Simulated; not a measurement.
# What LDA and CCSD(T) cost for CH7NOSSi

CH7NOSSi (SMILES CO[SiH](N)S) has 12 atoms, and is taken here as neutral and with spin multiplicity 1. A run at the CCSD(T)/def2-TZVPP level (275 basis functions) took 59 s, on 4 threads of an AMD EPYC 9R45 (Zen 5).

Neighbour distances include: Si–S 2.14 Å, Si–O 1.64 Å, Si–N 1.70 Å, C–O 1.41 Å. Single points, run with an electronic-structure code. Each run used 4 threads of an AMD EPYC 9R45 (Zen 5).

| Method | Basis | Energy (hartree) | Correlation energy (hartree) | HOMO–LUMO gap (eV) | Dipole (D) | Wall time | Notes |
| --- | --- | --- | --- | --- | --- | --- | --- |
| LDA | def2-TZVPP (275 functions) | −856.26382 | – | 5.71 | – | 0.65 s |  |
| revPBE-D4 | def2-TZVPP (275 functions) | −860.01255 | – | 5.81 | – | 0.90 s |  |
| B97M-V | def2-TZVPP (275 functions) | −859.97302 | – | 6.35 | – | 2.9 s |  |
| r²SCAN-D4 | def2-TZVPP (275 functions) | −860.03612 | – | 6.44 | 1.30 | 1.7 s | also forces |
| HSE06-D4 | def2-TZVPP (275 functions) | −859.70784 | – | 7.18 | – | 1.5 s |  |
| LC-ωPBE | def2-TZVPP (275 functions) | −859.87580 | – | 12.94 | – | 1.2 s |  |
| PBE0-D4 | def2-TZVPP (275 functions) | −859.73120 | – | 7.96 | – | 1.2 s |  |
| B2PLYP | def2-TZVPP (275 functions) | −859.80195 | – | – | – | 2.3 s | 13 frozen orbitals |
| MP2 | def2-QZVPP (521 functions) | −858.95376 | −0.99659 | – | – | 8.5 s | 13 frozen orbitals |
| RPA@PBE | def2-TZVPP (275 functions) | −859.38932 | −1.52395 | – | – | 2.1 s | 13 frozen orbitals |
| CCSD(T) | def2-TZVPP (275 functions) | −858.93990 | −1.01206 | – | – | 59 s | 13 frozen orbitals |

With matching settings and hardware, B2PLYP/def2-TZVPP took about 0.79 times as long as B97M-V/def2-TZVPP, RPA@PBE/def2-TZVPP about 0.74 times and CCSD(T)/def2-TZVPP about 20 times. A ratio under one can come from fewer iterations or a quieter host. No ratio to B97M-V/def2-TZVPP is drawn for MP2/def2-QZVPP, since the runs differ in settings.

The CCSD(T)/def2-TZVPP run was launched with `dft run in.yaml --threads 4 --pin off --events-out ev --progress --plain --max-ram 10444MiB`.

Each time is the wall time of a single run on a shared host, where other jobs can slow it. The program was a development build of December 2026, and later builds may differ in speed. Unless noted, its times include a search for a lower state from other starts. Results belong to these settings; their convergence is not shown here.
